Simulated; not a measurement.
# What HF and r²SCAN cost for C6H4Si

C6H4Si (SMILES C#CC=C=C=C=[SiH2]) has 11 atoms, and is taken here as neutral and with spin multiplicity 1. A run at the r²SCAN-D4/def2-SVP level (122 basis functions) needed 1.9 s, on 2 threads of an Arm Neoverse V2.

Neighbour distances: Si–C 1.74 Å, C–C 1.20 to 1.41 Å, Si–H 1.45 to 1.46 Å, C–H 1.05 to 1.09 Å. Single points, computed with an electronic-structure code. Hardware for each run: 2 threads of an Arm Neoverse V2.

| Method | Basis | Energy (hartree) | HOMO–LUMO gap (eV) | Wall time | Notes |
| --- | --- | --- | --- | --- | --- |
| r²SCAN-D4 | def2-SVP (122 functions) | −519.88386 | 2.38 | 1.9 s | no search from other starts |
| HF | STO-3G (43 functions) | −512.01429 | – | 0.16 s |  |

No cost ratio is given, since the runs differ in settings.

The r²SCAN-D4/def2-SVP run was launched with `dft run input.yaml --threads 2 --pin off --max-ram 5220MiB --events-out events.jsonl --progress --plain --runs-dir runs`.

Each time is the wall time of a single run on a host shared with other jobs, which makes it rough. The times of the program are those of a development build of December 2026. Unless noted, its times include a search for a lower state from other starts. Results belong to these settings; their convergence is not shown here.
